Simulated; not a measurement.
# Timings for Si26C26P: PBE, HSE06 and more

The system is a supercell of composition Si26C26P with a charge of +1 per cell. A run at the HSE06 level (53 atoms, 1×1×1 shifted k mesh) finished in 40 s, on 8 threads of an Arm Neoverse V1, building on an earlier run.

Cell: 53 atoms, edges of 9.291 Å, angles of 60°, 10.70 Å³ per atom. Single points with forces, computed with an electronic-structure code. Settings: no spin polarisation. Each one ran with 8 threads of an Arm Neoverse V1.
- PBE (plane waves to 420 eV with PAW (an earlier set); 2×2×2 shifted mesh; started from an earlier run; also populations and analysis of states): 7.3 s; gap 0.38 eV, largest force 0.021 eV/Å
- r²SCAN (plane waves to 500 eV with PAW (an earlier set); 2×2×2 shifted mesh): 18 s; gap 0.51 eV, largest force 0.222 eV/Å
- HSE06 (plane waves to 420 eV with PAW (an earlier set); 1×1×1 shifted mesh; started from an earlier run; also populations and analysis of states): 40 s; largest force 0.673 eV/Å

No ratio to PBE is drawn for r²SCAN or HSE06, since the runs differ in settings. At one k point in this cell, the results of HSE06 may be off.

The HSE06 run was launched with `dft run input.yaml --threads 8 --pin off --max-ram 18841MiB --backend cpu --events-out ev --progress --plain --runs-dir out`.

Times are wall-clock times, each measured once on a shared host, where other jobs can slow it. The times of the program are those of a development build of December 2026. Gaps lie between the cell's highest filled and lowest empty level on the k mesh. The 1×1×1 mesh is coarse, and a denser one would cost more. Results belong to these settings; their convergence is not shown here.
